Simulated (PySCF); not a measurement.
# What mPW1PW91 and PBE0 cost for C5H11BOS

C5H11BOS has 19 atoms, and is taken here as neutral and with spin multiplicity 1. An NMR calculation at the PBE0/pcSseg-1 level (198 basis functions) needed 82 s in PySCF, on 1 thread of an Intel Xeon at 2.5 GHz. Every run below took under five minutes.

Neighbour distances include: C–S 1.65 Å, B–S 2.14 Å, C–O 1.32 to 1.42 Å, C–C 1.47 Å. TDDFT calculation with polarisability and fields on a grid, run with PySCF 2.14.0 (with in-house routines). Settings: def2-SVPD (258 functions); density fitting. mPW1PW91 (1 singlet and 5 triplets) took 36 s on 1 thread of an Arm Neoverse V2. Result: lowest singlet excitation 4.02 eV, HOMO–LUMO gap 5.64 eV.

Another geometry was used too. Neighbour distances include: C–S 1.66 Å, B–S 2.14 Å, C–O 1.32 to 1.42 Å, C–C 1.46 Å. NMR calculation, run with PySCF 2.14.0 (with in-house routines). Settings: pcSseg-1 (198 functions); density fitting. PBE0 took 82 s on 1 thread of an Intel Xeon at 2.5 GHz. Result: mean C shielding 112.2 ppm, mean H shielding 30.05 ppm, HOMO–LUMO gap 5.57 eV.

Times are wall-clock times, each measured once on a host shared with other jobs, which makes it rough. The results hold for the settings shown, and need not be converged.
